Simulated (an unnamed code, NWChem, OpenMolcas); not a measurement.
C3H8O2 at 3 levels of theory: results, times and hardware

C3H8O2 has 13 atoms, and is taken here with a charge of +1 and with spin multiplicity 2. A run at the B2GP-PLYP/cc-pVTZ-DK level (262 basis functions) took 44 s in the unnamed code, on 4 threads of an Arm Neoverse V2.

Neighbour distances: C–O 1.39 to 1.41 Å, C–H 1.09 to 1.10 Å. Single point, run with OpenMolcas 26.06. Settings: 6-31G* (86 functions); restricted open-shell; CCSD(T) (5 frozen orbitals). Result: energy −268.38807 hartree.

The geometry is the same as above. Single point, computed with NWChem 7.3.0. Settings: DGauss-DZVP (86 functions); unrestricted; CAM-B3LYP. Result: energy −269.09250 hartree.

The geometry is the same as above. Single point with forces, computed with the unnamed code. Settings: cc-pVTZ-DK (262 functions); unrestricted. B2GP-PLYP (5 frozen orbitals) took 44 s on 4 threads of an Arm Neoverse V2. Result: energy −269.15754 hartree.

The B2GP-PLYP/cc-pVTZ-DK run was launched with:
    dft run in.yaml --threads 4 --pin off --events-out ev --progress --plain --max-ram 10444MiB

Each time is the wall time of a single run on a shared host, where other jobs can slow it. The unnamed code was a development build of December 2026, and later builds may differ in speed. Unless noted, its times include a search for a lower state from other starts. Results belong to these settings; their convergence is not shown here.
